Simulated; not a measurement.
BSiNH: results and run times by method

BSiNH has 4 atoms, and is taken here as neutral and with spin multiplicity 2. A run at the CCSDT(Q)/cc-pVDZ level (51 basis functions) took 60 s, on 1 thread of an Intel Xeon 6975P-C (Granite Rapids). Every run below took under five minutes.

Neighbour distances: Si–N 1.55 Å, B–Si 2.11 Å, N–H 1.00 Å. Single points, computed with an electronic-structure code.

Method          Basis                       Energy (hartree)  Correlation energy (hartree)  Wall time  Hardware                                            Notes
PBE             cc-pVDZ (51 functions)      −369.24816        –                             3.5 s      1 thread, Intel Xeon 6975P-C (Granite Rapids)       unrestricted
B97M-V          cc-pVDZ (51 functions)      −369.42656        –                             13 s       1 thread, Intel Xeon 6975P-C (Granite Rapids)       unrestricted
r²SCAN          cc-pVDZ (51 functions)      −369.42290        –                             11 s       1 thread, Intel Xeon 6975P-C (Granite Rapids)       unrestricted
HF              cc-pVDZ (51 functions)      −368.45849        –                             2.5 s      1 thread, Intel Xeon 6975P-C (Granite Rapids)       unrestricted
B3LYP           cc-pVDZ (51 functions)      −369.51487        –                             3.4 s      1 thread, Intel Xeon 6975P-C (Granite Rapids)       unrestricted
PBE0            cc-pVDZ (51 functions)      −369.26829        –                             2.5 s      1 thread, Intel Xeon 6975P-C (Granite Rapids)       unrestricted
ωB97M-V         cc-pVDZ (51 functions)      −369.44226        –                             7.5 s      1 thread, Intel Xeon 6975P-C (Granite Rapids)       unrestricted
B2PLYP          cc-pVDZ (51 functions)      −369.28499        –                             5.0 s      1 thread, Intel Xeon 6975P-C (Granite Rapids)       7 frozen orbitals; unrestricted
MP2             cc-pVDZ (51 functions)      −369.31755        −0.28259                      9.0 s      1 thread, Intel Xeon 6975P-C (Granite Rapids)       7 frozen orbitals; unrestricted; scalar-relativistic; also forces
RPA@PBE         cc-pVDZ (51 functions)      −368.95883        −0.54914                      5.5 s      1 thread, Intel Xeon 6975P-C (Granite Rapids)       7 frozen orbitals; unrestricted
SC-NEVPT2(3,3)  6-31G (33 functions)        −368.57655        –                             0.75 s     1 thread, Intel Xeon 6975P-C (Granite Rapids)       frozen core; restricted open-shell; no search from other starts
CCSD(T)         def2-TZVPP (118 functions)  −368.91322        −0.41307                      15 s       1 × NVIDIA H100 + 2 threads, AMD EPYC 7R13 (Zen 3)  7 frozen orbitals; unrestricted
CCSDT(Q)        cc-pVDZ (51 functions)      −368.81459        −0.37487                      60 s       1 thread, Intel Xeon 6975P-C (Granite Rapids)       7 frozen orbitals; restricted open-shell

No ratio to PBE/cc-pVDZ is drawn for the higher levels, because of different hardware or settings or searches for a lower state. ⟨S²⟩ of the unrestricted determinant reaches 1.48, against 0.75 for a pure spin state. The T1 diagnostic reaches 0.079, so coupled cluster is less dependable here than usual.

The CCSDT(Q)/cc-pVDZ run was launched with:
    dft run in.yaml --threads 1 --pin off --events-out ev --progress --plain --max-ram 2393MiB

Each time is the wall time of a single run on a shared host, where other jobs can slow it. Other jobs may have used the GPU too. The program was a development build of December 2026, and later builds may differ in speed. Unless noted, its times include a search for a lower state from other starts. The results hold for the settings shown, and need not be converged.
